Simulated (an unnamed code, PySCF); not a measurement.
# How long does CCSD(T) take for C5H8B2O?

C5H8B2O (SMILES BOB1C=CCC1=C) has 16 atoms, and is taken here as neutral and with spin multiplicity 1. A run at the CCSD(T)/def2-SVP level (152 basis functions) took 64 s in the unnamed code, on 4 threads of an Arm Neoverse N1.

Neighbour distances include: B–O 1.33 to 1.35 Å, C–C 1.34 to 1.52 Å, B–C 1.55 to 1.57 Å, C–H 1.09 to 1.11 Å. Single points, run with the unnamed code. Hardware for each run: 4 threads of an Arm Neoverse N1.

| Method | Basis | Energy (hartree) | Correlation energy (hartree) | Wall time | Notes |
| --- | --- | --- | --- | --- | --- |
| MP2 | def2-TZVPP (360 functions) | −319.62192 | −1.21558 | 17 s | 8 frozen orbitals |
| CCSD(T) | def2-SVP (152 functions) | −319.15507 | −1.10158 | 64 s | 8 frozen orbitals |

No cost ratio is given, since the runs differ in settings.

Another geometry was used too. Neighbour distances include: B–O 1.29 to 1.30 Å, C–C 1.33 to 1.51 Å, B–C 1.56 to 1.58 Å, C–H 1.08 to 1.09 Å. NMR calculation with field gradients and fields on a grid, run with PySCF 2.14.0 (with in-house routines). Settings: pcSseg-1 (176 functions); density fitting; PBE0. Result: mean C shielding 57.1 ppm, mean H shielding 26.18 ppm, HOMO–LUMO gap 6.20 eV.

Neighbour distances include: B–O 1.29 to 1.30 Å, C–C 1.33 to 1.51 Å, B–C 1.56 to 1.58 Å, C–H 1.08 to 1.09 Å. Single point, computed with the unnamed code. Settings: def2-SVP (152 functions); no search from other starts. r²SCAN-D4 took 3.6 s on 4 threads of an Arm Neoverse N1. Result: energy −319.88285 hartree.

The CCSD(T)/def2-SVP run was launched with `dft run input.yaml --threads 4 --pin off --max-ram 7830MiB --events-out events.jsonl --progress --plain --runs-dir runs`.

Each time is the wall time of a single run on a host shared with other jobs, which makes it rough. The unnamed code was a development build of December 2026, and later builds may differ in speed. Unless noted, its times include a search for a lower state from other starts. Results belong to these settings; their convergence is not shown here.
